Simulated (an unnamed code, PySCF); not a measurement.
# Timings for SnH4O4: PBE, CCSD(T) and more

SnH4O4 (SMILES [OH][Sn]([OH])([OH])[OH]) has 9 atoms, and is taken here as neutral and with spin multiplicity 1. A run at the CCSD(T)/def2-TZVPP level (230 basis functions) took 2.8 min in the unnamed code, on 4 threads of an Arm Neoverse V2.

Neighbour distances: Sn–O 1.94 Å, O–H 0.96 Å. Single points, computed with the unnamed code. Settings: core potential. Hardware for each run: 4 threads of an Arm Neoverse V2.

| Method | Basis | Energy (hartree) | Correlation energy (hartree) | HOMO–LUMO gap (eV) | Wall time | Notes |
| --- | --- | --- | --- | --- | --- | --- |
| BLYP-D4 | def2-TZVPP (230 functions) | −517.74214 | – | 4.68 | 1.4 s |  |
| revPBE-D4 | def2-TZVPP (230 functions) | −517.78789 | – | 4.83 | 1.4 s |  |
| B97M-V | def2-TZVPP (230 functions) | −517.73321 | – | 5.46 | 6.0 s |  |
| r²SCAN-D4 | def2-TZVPP (230 functions) | −517.76536 | – | 5.48 | 3.2 s | also forces |
| HSE06-D4 | def2-TZVPP (230 functions) | −517.49914 | – | 6.72 | 2.1 s |  |
| LC-ωPBE | def2-TZVPP (230 functions) | −517.69161 | – | 12.69 | 1.8 s |  |
| PBE0-D4 | def2-TZVPP (230 functions) | −517.51416 | – | 7.50 | 2.0 s |  |
| B2PLYP | def2-TZVPP (230 functions) | −517.43121 | – | – | 3.9 s | 8 frozen orbitals |
| MP2 | def2-QZVPP | −516.95882 | −1.59058 | – | 13 s | 8 frozen orbitals |
| RPA@PBE | def2-TZVPP (230 functions) | −517.18016 | −1.90930 | – | 4.6 s | 8 frozen orbitals |
| CCSD(T) | def2-TZVPP (230 functions) | −516.68491 | −1.33504 | – | 2.8 min | 8 frozen orbitals |

On like hardware and at like settings, B2PLYP/def2-TZVPP took about 2.8 times as long as BLYP-D4/def2-TZVPP, RPA@PBE/def2-TZVPP about 3.3 times and CCSD(T)/def2-TZVPP about 120 times. No ratio to BLYP-D4/def2-TZVPP is drawn for r²SCAN-D4/def2-TZVPP or MP2/def2-QZVPP, since the runs differ in settings.

Neighbour distances: Sn–O 1.94 Å, O–H 0.96 Å. Single points, run with PySCF 2.14.0. Settings: density fitting; core potential. Each run used 2 threads of an Arm Neoverse V2.

| Method | Basis | Energy (hartree) | Correlation energy (hartree) | HOMO–LUMO gap (eV) | Notes |
| --- | --- | --- | --- | --- | --- |
| PBE-D4 | def2-TZVPP (230 functions) | −517.51541 | – | 4.77 |  |
| r²SCAN-D4 | def2-TZVPP (230 functions) | −517.76541 | – | 5.48 |  |
| PBE0-D4 | def2-TZVPP (230 functions) | −517.51421 | – | 7.50 |  |
| B2PLYP | def2-TZVPP (230 functions) | −517.43114 | – | – | 8 frozen orbitals |
| MP2 | def2-TZVPP (230 functions) | −516.64504 | −1.29531 | – | 8 frozen orbitals |
| CCSD(T) | def2-SVP (102 functions) | −515.83664 | −0.90897 | – | 8 frozen orbitals |

Another geometry was used too. Neighbour distances: Sn–O 1.97 Å, O–H 0.97 Å. Single points, computed with the unnamed code. Settings: core potential.

| Method | Basis | Energy (hartree) | Wall time | Hardware | Notes |
| --- | --- | --- | --- | --- | --- |
| PBE-D4 | def2-TZVPP (230 functions) | −517.51693 | 1.5 s | 8 threads, Intel Xeon Platinum 8375C (Ice Lake) | also forces |
| CCSD(T) | def2-QZVPP | −516.97188 | 26 s | 1 × NVIDIA H100 + 2 threads, AMD EPYC 7R13 (Zen 3) |  |

No ratio is drawn from the two times, since the runs differ in hardware and settings.

The CCSD(T)/def2-TZVPP run was launched with `dft run in.yaml --threads 4 --pin off --events-out ev --progress --plain --max-ram 10444MiB`.

Each time is the wall time of a single run on a shared host, where other jobs can slow it. Other jobs may have used the GPU too. The times of the unnamed code are those of a development build of December 2026. Unless noted, its times include a search for a lower state from other starts. Results belong to these settings; their convergence is not shown here.
